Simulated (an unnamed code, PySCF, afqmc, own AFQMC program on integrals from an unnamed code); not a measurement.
# SiH5 at 20 levels of theory: results, times and hardware

SiH5 has 6 atoms, and is taken here as neutral and with spin multiplicity 2. A run at the CCSDT(Q)/cc-pVTZ level (104 basis functions) took 13 s in the unnamed code, on one NVIDIA H100 GPU and 2 threads of an AMD EPYC 7R13 (Zen 3).

Neighbour distances: Si–H 1.49 Å. No bond of normal length joins H, H and SiH3, which come within 1.02 Å. The geometry need not be a minimum. Single points, run with the unnamed code.

| Method | Basis | Energy (hartree) | Correlation energy (hartree) | Wall time | Hardware | Notes |
| --- | --- | --- | --- | --- | --- | --- |
| PBE | cc-pVTZ (104 functions) | −292.22755 | – | 2.1 s | 1 × NVIDIA H100 + 2 threads, AMD EPYC 7R13 (Zen 3) | unrestricted |
| revPBE | cc-pVTZ (104 functions) | −292.33508 | – | 2.0 s | 1 × NVIDIA H100 + 2 threads, AMD EPYC 7R13 (Zen 3) | unrestricted |
| r²SCAN | cc-pVTZ (104 functions) | −292.36123 | – | 2.5 s | 1 × NVIDIA H100 + 2 threads, AMD EPYC 7R13 (Zen 3) | unrestricted |
| HF | cc-pVTZ (104 functions) | −291.73554 | – | 0.49 s | 1 thread, AMD EPYC 7R13 (Zen 3) | unrestricted |
| B3LYP | cc-pVTZ (104 functions) | −292.42243 | – | 2.2 s | 1 × NVIDIA H100 + 2 threads, AMD EPYC 7R13 (Zen 3) | unrestricted |
| PBE0 | cc-pVTZ (104 functions) | −292.25942 | – | 2.5 s | 1 × NVIDIA H100 + 2 threads, AMD EPYC 7R13 (Zen 3) | unrestricted |
| ωB97M-V | cc-pVTZ (104 functions) | −292.33649 | – | 4.9 s | 1 × NVIDIA H100 + 2 threads, AMD EPYC 7R13 (Zen 3) | unrestricted |
| B2PLYP | cc-pVTZ (104 functions) | −292.25636 | – | 3.3 s | 1 × NVIDIA H100 + 2 threads, AMD EPYC 7R13 (Zen 3) | 5 frozen orbitals; unrestricted |
| MP2 | cc-pVDZ (43 functions) | −292.39256 | −0.13226 | 0.54 s | 1 thread, Arm Neoverse V1 | no frozen orbitals; unrestricted; scalar-relativistic; also forces |
| RPA@PBE | cc-pVTZ (104 functions) | −292.06741 | −0.35268 | 3.8 s | 1 × NVIDIA H100 + 2 threads, AMD EPYC 7R13 (Zen 3) | 5 frozen orbitals; unrestricted |
| SC-NEVPT2(3,3) | cc-pVTZ (104 functions) | −291.89235 | – | 1.7 s | 1 × NVIDIA H100 + 2 threads, AMD EPYC 7R13 (Zen 3) | frozen core; restricted open-shell |
| CCSD(T) | cc-pVTZ (104 functions) | −291.92990 | −0.19435 | 3.0 s | 1 × NVIDIA H100 + 2 threads, AMD EPYC 7R13 (Zen 3) | 5 frozen orbitals; unrestricted |
| CCSDT | cc-pVDZ (43 functions) | −291.88380 | −0.17494 | 4.4 s | 1 thread, Arm Neoverse V2 | 5 frozen orbitals; restricted open-shell |
| CCSDT(Q) | cc-pVTZ (104 functions) | −291.93104 | −0.19549 | 13 s | 1 × NVIDIA H100 + 2 threads, AMD EPYC 7R13 (Zen 3) | 5 frozen orbitals; unrestricted |
| CCSDTQ | 6-31G (23 functions) | −291.74987 | −0.10597 | 22 s | 1 thread, Arm Neoverse V2 | 5 frozen orbitals; restricted open-shell |
| full CI | 6-31G (23 functions) | −291.74987 | – | 73 s | 1 thread, Arm Neoverse V2 | 5 frozen orbitals; restricted open-shell |

No ratio to PBE/cc-pVTZ is drawn for the higher levels, because of different hardware or settings or searches for a lower state. CCSDT(Q)/cc-pVTZ lies 1.14 millihartree below CCSD(T)/cc-pVTZ.

Another geometry was used too. Neighbour distances: Si–H 1.48 to 1.66 Å. No bond of normal length joins SiH4 and H, which come within 0.87 Å. The geometry need not be a minimum. Single point, run with afqmc (an in-house AFQMC program). Settings: cc-pVTZ (104 functions); unrestricted; 9 correlated electrons; integrals made beforehand. AFQMC/HF (phaseless, with the HF trial state; statistical error 0.81 millihartree) result: energy −291.93098 hartree.

Another geometry was used too. Neighbour distances: Si–H 1.49 to 1.55 Å. No bond of normal length joins SiH4 and H, which come within 1.33 Å. The geometry comes from a search for a transition state. Single points, run with PySCF 2.14.0. Settings: def2-TZVPP (112 functions); unrestricted; density fitting. Hardware for each run: 2 threads of an Intel Xeon 6975P-C (Granite Rapids).

| Method | Energy (hartree) | Correlation energy (hartree) | Dipole (D) | Notes |
| --- | --- | --- | --- | --- |
| PBE-D4 | −292.22230 | – | 0.56 |  |
| r²SCAN-D4 | −292.35563 | – | 0.58 |  |
| B3LYP-D4 | −292.42078 | – | 0.63 |  |
| B2PLYP | −292.25302 | – | – | 5 frozen orbitals |
| MP2 | −291.89072 | −0.14967 | – | 5 frozen orbitals |
| CCSD(T) | −291.92752 | −0.18647 | – | 5 frozen orbitals |

MP2 gives 80 % of the correlation energy of CCSD(T).

The CCSDT(Q)/cc-pVTZ run was launched with `dft run in.yaml --threads 2 --pin off --events-out ev --progress --plain --max-ram 16896MiB --backend cuda --devices 0, --max-vram 18GiB`.

Times are wall-clock times, each measured once on a shared host, where other jobs can slow it. Other jobs may have used the GPU too. The unnamed code was a development build of December 2026, and later builds may differ in speed. Unless noted, its times include a search for a lower state from other starts. Results belong to these settings; their convergence is not shown here.
